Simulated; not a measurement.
# C4H6BNO3: results and run times by method

C4H6BNO3 (SMILES NC(=O)C1=CCOBO1) has 15 atoms, and is taken here as neutral and with spin multiplicity 1. A run at the CCSD(T)/def2-SVP level (156 basis functions) needed 33 s, on 4 threads of an Intel Xeon Platinum 8488C (Sapphire Rapids). Every run below took under a minute.

Neighbour distances include: C–O 1.22 to 1.43 Å, C–N 1.36 Å, B–O 1.35 to 1.38 Å, C–C 1.34 to 1.50 Å. Single points, run with an electronic-structure code. Each run used 4 threads of an Intel Xeon Platinum 8488C (Sapphire Rapids).

| Method | Basis | Energy (hartree) | Correlation energy (hartree) | Wall time | Notes |
| --- | --- | --- | --- | --- | --- |
| MP2 | def2-TZVPP (363 functions) | −460.58932 | −1.61759 | 9.0 s | 9 frozen orbitals |
| CCSD(T) | def2-SVP (156 functions) | −459.83191 | −1.39456 | 33 s | 9 frozen orbitals |

No cost ratio is given, since the runs differ in settings.

Another geometry was used too. Neighbour distances include: C–O 1.21 to 1.42 Å, C–N 1.36 Å, B–O 1.34 to 1.37 Å, C–C 1.33 to 1.51 Å. Single point, computed with an electronic-structure code. Settings: def2-SVP (156 functions); no search from other starts. r²SCAN-D4 took 1.8 s on 4 threads of an Intel Xeon Platinum 8488C (Sapphire Rapids). Result: energy −460.80299 hartree.

The CCSD(T)/def2-SVP run was launched with `dft run input.yaml --threads 4 --pin off --max-ram 7830MiB --events-out events.jsonl --progress --plain --runs-dir runs`.

Each time is the wall time of a single run on a host shared with other jobs, which makes it rough. The program was a development build of December 2026, and later builds may differ in speed. Unless noted, its times include a search for a lower state from other starts. The results hold for the settings shown, and need not be converged.
